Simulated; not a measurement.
# How long does CCSD(T) take for C3H4FN?

C3H4FN (SMILES NCC#CF) has 9 atoms, and is taken here as neutral and with spin multiplicity 1. A run at the CCSD(T)/def2-SVP level (90 basis functions) took 4.8 s, on 2 threads of an Arm Neoverse V2. Every run below took under ten seconds.

Neighbour distances include: C–F 1.28 Å, C–N 1.45 Å, C–C 1.20 to 1.46 Å, N–H 1.02 Å. Single points, run with an electronic-structure code. Each one ran with 2 threads of an Arm Neoverse V2.
- MP2 (def2-TZVPP, 211 functions; 5 frozen orbitals): 2.9 s; energy −270.74865 hartree, correlation energy −0.92789 hartree
- CCSD(T) (def2-SVP, 90 functions; 5 frozen orbitals): 4.8 s; energy −270.29735 hartree, correlation energy −0.79679 hartree

No cost ratio is given, since the runs differ in settings.

Another geometry was used too. Neighbour distances include: C–F 1.29 Å, C–N 1.46 Å, C–C 1.19 to 1.45 Å, N–H 1.01 Å. Single point, computed with an electronic-structure code. Settings: def2-SVP (90 functions); no search from other starts. r²SCAN-D4 took 1.1 s on 2 threads of an Arm Neoverse V2. Result: energy −270.85339 hartree, HOMO–LUMO gap 6.29 eV.

The CCSD(T)/def2-SVP run was launched with `dft run input.yaml --threads 2 --pin off --max-ram 5220MiB --events-out events.jsonl --progress --plain --runs-dir runs`.

Each time is the wall time of a single run on a shared host, where other jobs can slow it. The program was a development build of December 2026, and later builds may differ in speed. Unless noted, its times include a search for a lower state from other starts. Results belong to these settings; their convergence is not shown here.
